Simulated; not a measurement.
# What HF and r²SCAN cost for GaAlH3OCl

GaAlH3OCl has 7 atoms, and is taken here with a charge of +1 and with spin multiplicity 2. A run at the r²SCAN-D4/def2-SVP level (97 basis functions) took 2.9 s, on 2 threads of an Arm Neoverse V2.

Neighbour distances: Ga–Cl 2.73 Å, Al–Cl 2.09 Å, Al–O 1.74 Å, O–H 0.96 Å. No bond of normal length joins GaAlHOCl, H and H, which come within 0.89 Å. Single points, computed with an electronic-structure code. Settings: unrestricted. Each one ran with 2 threads of an Arm Neoverse V2.

| Method | Basis | Energy (hartree) | Wall time | Notes |
| --- | --- | --- | --- | --- |
| r²SCAN-D4 | def2-SVP (97 functions) | −2703.70828 | 2.9 s | no search from other starts |
| HF | STO-3G (44 functions) | −2670.03705 | 4.5 s |  |

No ratio is drawn from the two times, since the runs differ in settings. ⟨S²⟩ of the unrestricted determinant reaches 1.77, against 0.75 for a pure spin state.

The r²SCAN-D4/def2-SVP run was launched with `dft run input.yaml --threads 2 --pin off --max-ram 4350MiB --events-out events.jsonl --progress --plain --runs-dir runs`.

Times are wall-clock times, each measured once on a shared host, where other jobs can slow it. The times of the program are those of a development build of December 2026. Unless noted, its times include a search for a lower state from other starts. Results belong to these settings; their convergence is not shown here.
